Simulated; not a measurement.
The cost of calculations on La3H7O8

La3H7O8 has 18 atoms, and is taken here with a charge of +1 and with spin multiplicity 2. A run at the PBE0-D4/def2-TZVP level (410 basis functions) needed 2.3 min, on 4 threads of an Intel Xeon Platinum 8488C (Sapphire Rapids).

Neighbour distances: La–La 3.44 to 3.91 Å, La–O 2.23 to 2.52 Å, O–H 0.97 to 0.98 Å. Single points, computed with an electronic-structure code. Settings: def2-TZVP (410 functions); unrestricted; no search from other starts; core potential. Hardware for each run: 4 threads of an Intel Xeon Platinum 8488C (Sapphire Rapids).

Method   Energy (hartree)  Wall time  Notes
PBE-D4   −700.84103        69 s       started from an earlier run
PBE0-D4  −700.72359        2.3 min

No cost ratio is given, since the runs differ in settings.

The PBE0-D4 run was launched with:
    dft run in.yaml --threads 4 --pin off --events-out ev --progress --plain --max-ram 6963MiB

Times are wall-clock times, each measured once on a shared host, where other jobs can slow it. The times of the program are those of a development build of December 2026. The results hold for the settings shown, and need not be converged.
